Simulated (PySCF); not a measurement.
# How long does PBE0 take for C7H13NSi?

C7H13NSi (SMILES C#C[SiH2]N(C)CCC=C) has 22 atoms, and is taken here as neutral and with spin multiplicity 1. An NMR calculation at the PBE0/pcSseg-1 level (225 basis functions) needed 85 s in PySCF, on 1 thread of an Arm Neoverse N1. Every run below took under five minutes.

Neighbour distances include: Si–N 1.73 Å, Si–C 1.85 Å, C–N 1.44 to 1.45 Å, C–C 1.22 to 1.54 Å. NMR calculations, run with PySCF 2.14.0 (with in-house routines). Settings: pcSseg-1 (225 functions); density fitting. Each one ran with 1 thread of an Arm Neoverse N1.

| Method | Mean C shielding (ppm) | Mean H shielding (ppm) | HOMO–LUMO gap (eV) | Wall time | Notes |
| --- | --- | --- | --- | --- | --- |
| PBE0 | 99.5 | 27.59 | 6.26 | 85 s | continuum solvent, tetrahydrofuran |
| ωB97X-D | 99.8 | 27.84 | 9.98 | 1.8 min |  |

No ratio is drawn from the two times, since the runs differ in settings.

Each time is the wall time of a single run on a host shared with other jobs, which makes it rough. Results belong to these settings; their convergence is not shown here.
